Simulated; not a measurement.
# Timings for Li3Ge4N: PBE and r²SCAN

The system is a crystal of composition Li3Ge4N. A run at the r²SCAN level (8 atoms, 12×12×4 k mesh) finished in 75 s, on 1 thread of an Intel Xeon at 2.7 GHz. Every run below took under five minutes.

Cell: 8 atoms, space group P3m1, edges of 3.967, 3.967 and 9.729 Å, angles of 90°, 90° and 120°, 16.58 Å³ per atom. Single points with forces and stress, run with an electronic-structure code. Settings: no spin polarisation. Hardware for each run: 1 thread of an Intel Xeon at 2.7 GHz.

| Method | Basis | k mesh | Gap (eV) | Pressure (GPa) | Largest force (eV/Å) | Wall time |
| --- | --- | --- | --- | --- | --- | --- |
| PBE | PAW, 420 eV | 6×6×2 | 0.26 | 0.0 | 0.025 | 6.2 s |
| r²SCAN | PAW, 500 eV | 12×12×4 | 0.54 | −2.3 | 0.280 | 75 s |

No ratio is drawn from the two times, since the runs differ in settings.

The r²SCAN run was launched with `dft run input.yaml --threads 1 --pin off --max-ram 2560MiB --backend cpu --events-out ev --progress --plain --runs-dir out`.

Each time is the wall time of a single run on a host shared with other jobs, which makes it rough. The program was a development build of December 2026, and later builds may differ in speed. Gaps are read on the k mesh, which can miss the band edges. The results hold for the settings shown, and need not be converged.
